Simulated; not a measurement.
Timings for Ti5Ga4: PBE and r²SCAN

The system is a crystal of composition Ti5Ga4. A relaxation of cell and atoms at the r²SCAN level (18 atoms, 5×5×6 k mesh) needed 2.7 min, on 6 threads of an Arm Neoverse V1. Every run below took under five minutes.

Starting cell: 18 atoms, space group P6_3/mcm, edges of 7.861, 7.861 and 5.452 Å, angles of 90°, 90° and 120°, 16.21 Å³ per atom. Relaxations of cell and atoms, computed with an electronic-structure code. Settings: no spin polarisation.

Method  Basis                         k mesh  Relaxed volume (Å³/atom)  Gap (eV)  Wall time  Hardware
PBE     PAW, 420 eV                   3×3×4   16.18                     none      2.1 min    1 thread, Intel Xeon at 2.5 GHz (Skylake/Cascade Lake)
r²SCAN  PAW (an earlier set), 500 eV  5×5×6   15.93                     none      2.7 min    6 threads, Arm Neoverse V1

No ratio is drawn from the two times, since the runs differ in hardware and settings.

The r²SCAN run was launched with:
    dft run input.yaml --threads 6 --pin off --max-ram 14336MiB --backend cpu --events-out ev --progress --plain --runs-dir out

Each time is the wall time of a single run on a shared host, where other jobs can slow it. The times of the program are those of a development build of December 2026. The results hold for the settings shown, and need not be converged.
